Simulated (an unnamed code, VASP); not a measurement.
# What r²SCAN cost for K2NaCl3

The system is a crystal of composition K2NaCl3. A relaxation of cell and atoms at the r²SCAN+rVV10 level (6 atoms, 6×6×4 k mesh) took 2.7 min in the unnamed code, on 2 threads of an AMD EPYC 7R13 (Zen 3).

Starting cell: 6 atoms, space group Cm, edges of 6.101, 6.101 and 7.790 Å, angles of 112.1°, 112.1° and 38°, 27.26 Å³ per atom. Relaxation of cell and atoms, computed with the unnamed code. Settings: plane waves to 500 eV with PAW; a 6×6×4 k mesh; no spin polarisation. r²SCAN+rVV10 took 2.7 min on 2 threads of an AMD EPYC 7R13 (Zen 3). Result: relaxed volume 26.83 Å³/atom, gap 5.35 eV.

The cell is the same as at the start above. Single point with forces and stress, run with VASP 6.6.1. Settings: plane waves to 500 eV with PAW (Cl, K_sv, Na_pv); a 6×6×4 k mesh; no spin polarisation. PBEsol result: gap 4.60 eV, pressure 0.0 GPa, largest force 0.006 eV/Å.

The r²SCAN+rVV10 run was launched with `dft run input.yaml --threads 2 --pin off --max-ram 29491MiB --backend cpu --events-out ev --progress --plain --runs-dir out`.

Each time is the wall time of a single run on a shared host, where other jobs can slow it. The times of the unnamed code are those of a development build of December 2026. Gaps are read on the k mesh, which can miss the band edges. Results belong to these settings; their convergence is not shown here.
